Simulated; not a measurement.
# How long does r²SCAN take for CH3AlGaSi?

CH3AlGaSi (SMILES [CH2]1[Si][Al][Ga]1.[H]) has 7 atoms, and is taken here as neutral and with spin multiplicity 2. A run at the r²SCAN-D4/def2-SVP level (97 basis functions) took 3.6 s, on 2 threads of an Intel Xeon Platinum 8375C (Ice Lake).

Neighbour distances include: Ga–Al 2.77 Å, Ga–C 2.24 Å, Al–Si 2.45 Å, Si–C 1.87 Å. No bond of normal length joins CH2AlGaSi and H, which come within 1.98 Å. Single points, run with an electronic-structure code. Settings: unrestricted. Hardware for each run: 2 threads of an Intel Xeon Platinum 8375C (Ice Lake).

| Method | Basis | Energy (hartree) | Wall time | Notes |
| --- | --- | --- | --- | --- |
| r²SCAN-D4 | def2-SVP (97 functions) | −2496.05591 | 3.6 s | no search from other starts |
| HF | STO-3G (44 functions) | −2464.58759 | 9.9 s |  |

No cost ratio is given, since the runs differ in settings. ⟨S²⟩ of the unrestricted determinant reaches 2.11, against 0.75 for a pure spin state.

The r²SCAN-D4/def2-SVP run was launched with `dft run input.yaml --threads 2 --pin off --max-ram 4350MiB --events-out events.jsonl --progress --plain --runs-dir runs`.

Each time is the wall time of a single run on a shared host, where other jobs can slow it. The times of the program are those of a development build of December 2026. Unless noted, its times include a search for a lower state from other starts. The results hold for the settings shown, and need not be converged.
